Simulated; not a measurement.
# What r²SCAN50 and B2PLYP cost for CH6OSiZn

CH6OSiZn (SMILES [CH3][Zn][SiH2]O) has 10 atoms, and is taken here as neutral and with spin multiplicity 3, which need not be its ground state. A run at the B2PLYP/def2-mTZVPP level (133 basis functions) took 17 s, on 4 threads of an Arm Neoverse V1. Every run below took under five minutes.

Neighbour distances include: Zn–Si 2.40 Å, Zn–C 1.95 Å, Si–O 1.67 Å, Si–H 1.49 to 1.50 Å. Single points with forces, computed with an electronic-structure code. Settings: unrestricted. Each one ran with 4 threads of an Arm Neoverse V1.
- r²SCAN50-D3(BJ) (STO-3G, 43 functions): 66 s; energy −2160.21113 hartree, dipole 1.07 D
- B2PLYP (def2-mTZVPP, 133 functions; 12 frozen orbitals): 17 s; energy −2185.23780 hartree

No ratio is drawn from the two times, since the runs differ in settings. ⟨S²⟩ of the unrestricted determinant reaches 2.97, against 2.00 for a pure spin state.

The B2PLYP/def2-mTZVPP run was launched with `dft run in.yaml --threads 4 --pin off --events-out ev --progress --plain --max-ram 10444MiB`.

Times are wall-clock times, each measured once on a host shared with other jobs, which makes it rough. The program was a development build of December 2026, and later builds may differ in speed. Unless noted, its times include a search for a lower state from other starts. The results hold for the settings shown, and need not be converged.
